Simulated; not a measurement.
Timings for Ca2F4: PBE, PBE0 and more

Ca2F4 has 6 atoms, and is taken here as neutral and with spin multiplicity 3, which need not be its ground state. A run at the PBE0-D4/def2-TZVP level (196 basis functions) needed 24 s, on 4 threads of an Arm Neoverse V2. Every run below took under a minute.

Neighbour distances: Ca–Ca 3.35 Å, Ca–F 1.98 to 2.17 Å. Single points, run with an electronic-structure code. Settings: def2-TZVP (196 functions); unrestricted; no search from other starts. Each one ran with 4 threads of an Arm Neoverse V2.

Method     Energy (hartree)  Wall time  Notes
PBE-D4     −1754.10482       9.0 s      started from an earlier run
r²SCAN-D4  −1754.67613       21 s       started from an earlier run
PBE0-D4    −1754.14293       24 s

No ratio to PBE-D4 is drawn for r²SCAN-D4 or PBE0-D4, because of different settings or a start from an earlier run.

The PBE0-D4 run was launched with:
    dft run in.yaml --threads 4 --pin off --events-out ev --progress --plain --max-ram 3916MiB

Times are wall-clock times, each measured once on a shared host, where other jobs can slow it. The program was a development build of December 2026, and later builds may differ in speed. The results hold for the settings shown, and need not be converged.
